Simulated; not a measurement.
# What PBE and CCSD(T) cost for GeSiH5O2Cl

GeSiH5O2Cl (SMILES [OH][GeH2][SiH](O)Cl) has 10 atoms, and is taken here as neutral and with spin multiplicity 1. A run at the CCSD(T)/def2-TZVPP level (264 basis functions) needed 8.0 s, on one NVIDIA H100 GPU and 2 threads of an AMD EPYC 7R13 (Zen 3). Every run below took under a minute.

Neighbour distances include: Ge–Si 2.39 Å, Ge–O 1.79 Å, Si–Cl 2.06 Å, Si–O 1.64 Å. Single points, computed with an electronic-structure code.

| Method | Basis | Energy (hartree) | Correlation energy (hartree) | HOMO–LUMO gap (eV) | Dipole (D) | Wall time | Hardware | Notes |
| --- | --- | --- | --- | --- | --- | --- | --- | --- |
| PBE-D4 | def2-TZVPP (264 functions) | −2979.56244 | – | 4.93 | 1.94 | 4.8 s | 2 threads, AMD EPYC 7R13 (Zen 3) | also forces |
| r²SCAN-D4 | def2-TZVPP (264 functions) | −2980.23657 | – | 5.54 | 2.00 | 8.5 s | 2 threads, AMD EPYC 7R13 (Zen 3) | also forces |
| B3LYP-D4 | def2-TZVPP (264 functions) | −2980.46981 | – | 6.67 | 2.00 | 10 s | 2 threads, AMD EPYC 7R13 (Zen 3) | also forces |
| PBE0-D4 | def2-TZVPP (264 functions) | −2979.68248 | – | 7.10 | – | 7.0 s | 2 threads, AMD EPYC 7R13 (Zen 3) |  |
| ωB97M-V | def2-TZVPP (264 functions) | −2980.16248 | – | 10.95 | 2.01 | 20 s | 2 threads, AMD EPYC 7R13 (Zen 3) | also forces |
| B2PLYP | def2-TZVPP (264 functions) | −2979.65656 | – | – | – | 11 s | 2 threads, AMD EPYC 7R13 (Zen 3) | 21 frozen orbitals |
| MP2 | def2-QZVPP (493 functions) | −2978.11436 | −1.38092 | – | – | 5.5 s | 1 × NVIDIA H100 + 2 threads, AMD EPYC 7R13 (Zen 3) | 21 frozen orbitals |
| CCSD(T) | def2-TZVPP (264 functions) | −2977.78695 | −1.12507 | – | – | 8.0 s | 1 × NVIDIA H100 + 2 threads, AMD EPYC 7R13 (Zen 3) | 21 frozen orbitals |

At the same numerical settings on the same kind of machine, r²SCAN-D4/def2-TZVPP took about 1.8 times as long as PBE-D4/def2-TZVPP, and ωB97M-V/def2-TZVPP about 4.1 times. No ratio to PBE-D4/def2-TZVPP is drawn for some of the others, since the runs differ in hardware or settings.

Neighbour distances at the start include: Ge–Si 2.34 Å, Ge–O 1.75 Å, Si–Cl 2.02 Å, Si–O 1.62 Å. Geometry optimisation, run with an electronic-structure code. Settings: def2-TZVP (214 functions). PBE0-D4 took 31 s on one NVIDIA H100 GPU and 2 threads of an AMD EPYC 7R13 (Zen 3). Result: energy −2979.67852 hartree, dipole 2.04 D.

The CCSD(T)/def2-TZVPP run was launched with `dft run in.yaml --threads 2 --pin off --events-out ev --progress --plain --max-ram 22528MiB --backend cuda --devices 0, --max-vram 18GiB`.

Times are wall-clock times, each measured once on a host shared with other jobs, which makes it rough. Other jobs may have used the GPU too. The program was a development build of December 2026, and later builds may differ in speed. Unless noted, its times include a search for a lower state from other starts. The results hold for the settings shown, and need not be converged.
